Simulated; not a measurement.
# Timings for GeSiH4OBrF: r²SCAN, CCSD(T) and more

GeSiH4OBrF (SMILES F[SiH](Br)[O][GeH3]) has 9 atoms, and is taken here as neutral and with spin multiplicity 1. A run at the CCSD(T)/def2-SVP level (130 basis functions) needed 18 s, on 2 threads of an Intel Xeon 6975P-C (Granite Rapids). Every run below took under a minute.

Neighbour distances include: Si–Br 2.23 Å, Ge–O 1.83 Å, Si–F 1.62 Å, Si–O 1.62 Å. Single points, run with an electronic-structure code. Each one ran with 2 threads of an Intel Xeon 6975P-C (Granite Rapids).

| Method | Basis | Energy (hartree) | Correlation energy (hartree) | HOMO–LUMO gap (eV) | Dipole (D) | Wall time | Notes |
| --- | --- | --- | --- | --- | --- | --- | --- |
| PBE0 | def2-SVPD (181 functions) | −5116.65049 | – | 8.18 | 2.34 | 6.0 s | also forces |
| MP2 | def2-TZVPP (256 functions) | −5114.77272 | −1.13573 | – | – | 6.9 s | 25 frozen orbitals |
| CCSD(T) | def2-SVP (130 functions) | −5113.68264 | −0.96671 | – | – | 18 s | 25 frozen orbitals |

No ratio to PBE0/def2-SVPD is drawn for MP2/def2-TZVPP or CCSD(T)/def2-SVP, since the runs differ in settings.

Another geometry was used too. Neighbour distances include: Si–Br 2.18 Å, Ge–O 1.76 Å, Si–F 1.60 Å, Si–O 1.60 Å. Single point, run with an electronic-structure code. Settings: def2-SVP (130 functions); no search from other starts. r²SCAN-D4 took 1.7 s on 2 threads of an Intel Xeon 6975P-C (Granite Rapids). Result: energy −5117.36994 hartree, HOMO–LUMO gap 7.11 eV.

The CCSD(T)/def2-SVP run was launched with `dft run input.yaml --threads 2 --pin off --max-ram 4350MiB --events-out events.jsonl --progress --plain --runs-dir runs`.

Times are wall-clock times, each measured once on a host shared with other jobs, which makes it rough. The times of the program are those of a development build of December 2026. Unless noted, its times include a search for a lower state from other starts. The results hold for the settings shown, and need not be converged.
